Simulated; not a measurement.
# How long does r²SCAN take for C5H11Al?

C5H11Al (SMILES CCC1C[CH]1[AlH2]) has 17 atoms, and is taken here as neutral and with spin multiplicity 1. A run at the r²SCAN-D4/def2-SVP level (143 basis functions) needed 2.3 s, on 4 threads of an Arm Neoverse V1. Every run below took under ten seconds.

Neighbour distances: Al–C 1.97 Å, C–C 1.48 to 1.53 Å, Al–H 1.55 Å, C–H 1.08 to 1.09 Å. Single points, computed with an electronic-structure code. Each run used 4 threads of an Arm Neoverse V1.

| Method | Basis | Energy (hartree) | Wall time | Notes |
| --- | --- | --- | --- | --- |
| r²SCAN-D4 | def2-SVP (143 functions) | −439.16065 | 2.3 s | no search from other starts |
| HF | STO-3G (45 functions) | −432.42225 | 0.21 s |  |

No cost ratio is given, since the runs differ in settings.

The r²SCAN-D4/def2-SVP run was launched with `dft run input.yaml --threads 4 --pin off --max-ram 7830MiB --events-out events.jsonl --progress --plain --runs-dir runs`.

Times are wall-clock times, each measured once on a shared host, where other jobs can slow it. The times of the program are those of a development build of December 2026. Unless noted, its times include a search for a lower state from other starts. The results hold for the settings shown, and need not be converged.
